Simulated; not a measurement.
# The cost of calculations on Ca2PI

The system is a crystal of composition Ca2PI. A relaxation of cell and atoms at the r²SCAN level (4 atoms, 6×6×6 k mesh) finished in 57 s, on 1 thread of an Arm Neoverse V2. Every run below took under a minute.

Starting cell: 4 atoms, space group R-3m, edges of 7.828 Å, angles of 32°, 29.87 Å³ per atom. Relaxations of cell and atoms, run with an electronic-structure code. Settings: no spin polarisation. Each run used 1 thread of an Arm Neoverse V2.

| Method | Basis | k mesh | Relaxed volume (Å³/atom) | Gap (eV) | Wall time |
| --- | --- | --- | --- | --- | --- |
| PBE | PAW, 420 eV | 9×9×9 | 29.98 | 1.72 | 55 s |
| r²SCAN | PAW, 500 eV | 6×6×6 | 29.73 | 1.98 | 57 s |

No cost ratio is given, since the runs differ in settings.

The r²SCAN run was launched with `dft run input.yaml --threads 1 --pin off --max-ram 2560MiB --backend cpu --events-out ev --progress --plain --runs-dir out`.

Times are wall-clock times, each measured once on a host shared with other jobs, which makes it rough. The times of the program are those of a development build of December 2026. Gaps are read on the k mesh, which can miss the band edges. Results belong to these settings; their convergence is not shown here.
